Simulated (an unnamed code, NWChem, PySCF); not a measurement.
# PbH4 at 16 levels of theory: results, times and hardware

PbH4 has 5 atoms, and is taken here as neutral and with spin multiplicity 1. A run at the CCSD(T)/def2-TZVPP level (106 basis functions) needed 13 s in the unnamed code, on 4 threads of an Intel Xeon at 2.5 GHz, building on an earlier run.

Neighbour distances: Pb–H 1.75 Å. Single points, run with the unnamed code. Settings: no search from other starts; core potential; started from an earlier run. Hardware for each run: 4 threads of an Intel Xeon at 2.5 GHz.

| Method | Basis | Energy (hartree) | Correlation energy (hartree) | HOMO–LUMO gap (eV) | Wall time | Notes |
| --- | --- | --- | --- | --- | --- | --- |
| LDA | def2-TZVP (74 functions) | −194.88997 | – | 6.39 | 1.7 s |  |
| PBE-D4 | def2-TZVP (74 functions) | −195.21637 | – | 6.45 | 2.2 s |  |
| B97M-V | def2-TZVP (74 functions) | −195.20235 | – | 7.04 | 5.5 s |  |
| r²SCAN-D4 | def2-TZVP (74 functions) | −195.28307 | – | 7.04 | 3.1 s |  |
| HF | def2-TZVP (74 functions) | −194.07552 | – | 14.64 | 1.6 s |  |
| CAM-B3LYP-D4 | def2-TZVP (74 functions) | −195.16599 | – | 10.87 | 3.2 s |  |
| HSE06-D4 | def2-TZVP (74 functions) | −195.18993 | – | 7.76 | 2.7 s |  |
| r²SCAN0-D4 | def2-TZVP (74 functions) | −195.22501 | – | 8.90 | 3.5 s |  |
| B2PLYP | def2-TZVP (74 functions) | −194.95137 | – | – | 4.6 s | 4 frozen orbitals |
| MP2 | def2-TZVP (74 functions) | −194.49937 | −0.42385 | – | 2.9 s | 4 frozen orbitals |
| RPA@PBE | def2-TZVP (74 functions) | −194.65887 | −0.60942 | – | 4.8 s | 4 frozen orbitals |
| CCSD(T) | def2-TZVPP (106 functions) | −194.52564 | −0.44934 | – | 13 s | 4 frozen orbitals |

No ratio to PBE-D4/def2-TZVP is drawn for the higher levels, because of different settings or a start from an earlier run.

Another geometry was used too. Neighbour distances: Pb–H 1.72 Å. Single points, computed with NWChem 7.3.0. Settings: def2-TZVP (74 functions); core potential. Each one ran with 1 thread of an Intel Xeon Platinum 8559C (Emerald Rapids).

| Method | Energy (hartree) | Correlation energy (hartree) | HOMO–LUMO gap (eV) | Notes |
| --- | --- | --- | --- | --- |
| BLYP | −195.15409 | – | 6.62 | also forces |
| B3LYP | −195.27191 | – | – | also forces |
| CCSD(T) | −194.50904 | −0.43426 | – | 4 frozen orbitals |

On like hardware and at like settings, B3LYP took about as long as BLYP. No ratio to BLYP is drawn for CCSD(T), since the runs differ in settings.

Another geometry was used too. Neighbour distances: Pb–H 1.77 Å. Single points with forces, run with PySCF 2.14.0. Settings: Pb def2-SVP with ECP60, H def2-SVP (46 functions); density fitting; started from an earlier run. Each run used 2 threads of an Arm Neoverse V1.

| Method | Energy (hartree) | HOMO–LUMO gap (eV) |
| --- | --- | --- |
| BLYP | −195.14124 | 6.40 |
| r²SCAN | −195.27104 | 7.05 |
| HF | −194.06527 | 15.08 |
| TPSSh | −195.13586 | 7.62 |

No ratio to BLYP is drawn for r²SCAN or TPSSh, because of a start from an earlier run.

The CCSD(T)/def2-TZVPP run was launched with `dft run in.yaml --threads 4 --pin off --events-out ev --progress --plain --max-ram 3916MiB`.

Times are wall-clock times, each measured once on a shared host, where other jobs can slow it. The unnamed code was a development build of December 2026, and later builds may differ in speed. Results belong to these settings; their convergence is not shown here.
